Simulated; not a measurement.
C3H4O2 at 11 levels of theory: results, times and hardware

C3H4O2 (SMILES OC1=COC1) has 9 atoms, and is taken here as neutral and with spin multiplicity 1. A run at the CCSD(T)/def2-TZVPP level (211 basis functions) finished in 2.2 min, on 2 threads of an Arm Neoverse V1. Every run below took under five minutes.

Neighbour distances: C–O 1.35 to 1.45 Å, C–C 1.33 to 1.51 Å, O–H 0.96 Å, C–H 1.08 to 1.09 Å. Single points, run with an electronic-structure code. Hardware for each run: 2 threads of an Arm Neoverse V1.

Method      Basis                       Energy (hartree)  Correlation energy (hartree)  HOMO–LUMO gap (eV)  Dipole (D)  Wall time  Notes
LDA         def2-TZVPP (211 functions)  −265.05843        –                             4.53                –           1.6 s
BLYP-D4     def2-TZVPP (211 functions)  −267.13647        –                             4.32                –           2.6 s
B97M-V      def2-TZVPP (211 functions)  −267.14995        –                             5.07                –           11 s
r²SCAN-D4   def2-TZVPP (211 functions)  −267.05138        –                             5.09                2.19        6.5 s      also forces
HSE06-D4    def2-TZVPP (211 functions)  −266.88766        –                             5.92                –           3.4 s
PBE0-D4     def2-TZVPP (211 functions)  −266.90101        –                             6.69                –           3.1 s
r²SCANh-D4  def2-TZVPP (211 functions)  −267.03549        –                             5.94                –           5.5 s
B2PLYP      def2-TZVPP (211 functions)  −266.99184        –                             –                   –           6.5 s      5 frozen orbitals
MP2         def2-QZVPP (405 functions)  −266.70119        −1.01825                      –                   –           28 s       5 frozen orbitals
RPA@PBE     def2-TZVPP (211 functions)  −267.09429        −1.47923                      –                   –           6.0 s      5 frozen orbitals
CCSD(T)     def2-TZVPP (211 functions)  −266.68103        −1.01016                      –                   –           2.2 min    5 frozen orbitals

At the same numerical settings on the same kind of machine, B2PLYP/def2-TZVPP took about 4.2 times as long as LDA/def2-TZVPP, RPA@PBE/def2-TZVPP about 3.9 times and CCSD(T)/def2-TZVPP about 85 times. No ratio to LDA/def2-TZVPP is drawn for r²SCAN-D4/def2-TZVPP or MP2/def2-QZVPP, since the runs differ in settings.

The CCSD(T)/def2-TZVPP run was launched with:
    dft run in.yaml --threads 2 --pin off --events-out ev --progress --plain --max-ram 4352MiB

Each time is the wall time of a single run on a shared host, where other jobs can slow it. The times of the program are those of a development build of December 2026. Unless noted, its times include a search for a lower state from other starts. The results hold for the settings shown, and need not be converged.
